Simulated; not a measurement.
# The cost of calculations on C2H5ISi

C2H5ISi (SMILES [SiH3]C=CI) has 9 atoms, and is taken here as neutral and with spin multiplicity 1. A run at the CCSD(T)/def2-TZVPP level (224 basis functions) took 34 s, on 4 threads of an Intel Xeon 6975P-C (Granite Rapids).

Neighbour distances include: C–I 2.08 Å, Si–C 1.86 Å, C–C 1.32 Å, Si–H 1.49 Å. Single points, computed with an electronic-structure code. Settings: core potential. Each run used 4 threads of an Intel Xeon 6975P-C (Granite Rapids).

| Method | Basis | Energy (hartree) | Correlation energy (hartree) | HOMO–LUMO gap (eV) | Dipole (D) | Wall time | Notes |
| --- | --- | --- | --- | --- | --- | --- | --- |
| PBE-D4 | def2-TZVPP (224 functions) | −666.16137 | – | 4.28 | 0.67 | 1.4 s | also forces |
| r²SCAN-D4 | def2-TZVPP (224 functions) | −666.46877 | – | 4.67 | 0.78 | 2.3 s | also forces |
| PBE0-D4 | def2-TZVPP (224 functions) | −666.22463 | – | 6.27 | – | 1.5 s |  |
| ωB97M-V | def2-TZVPP (224 functions) | −666.34311 | – | 10.44 | 0.76 | 6.5 s | also forces |
| ωB97X-V | def2-TZVPP (224 functions) | −666.34584 | – | 10.66 | – | 4.3 s |  |
| B2PLYP | def2-TZVPP (224 functions) | −666.06631 | – | – | – | 3.2 s | 11 frozen orbitals |
| MP2 | def2-QZVPP (416 functions) | −665.41303 | −1.14836 | – | – | 9.5 s | 11 frozen orbitals |
| CCSD(T) | def2-TZVPP (224 functions) | −665.23709 | −0.98626 | – | – | 34 s | 11 frozen orbitals |

With matching settings and hardware, r²SCAN-D4/def2-TZVPP took about 1.6 times as long as PBE-D4/def2-TZVPP, and ωB97M-V/def2-TZVPP about 4.7 times. No ratio to PBE-D4/def2-TZVPP is drawn for the other higher levels, since the runs differ in settings.

The CCSD(T)/def2-TZVPP run was launched with `dft run in.yaml --threads 4 --pin off --events-out ev --progress --plain --max-ram 10444MiB`.

Each time is the wall time of a single run on a shared host, where other jobs can slow it. The program was a development build of December 2026, and later builds may differ in speed. Unless noted, its times include a search for a lower state from other starts. Results belong to these settings; their convergence is not shown here.
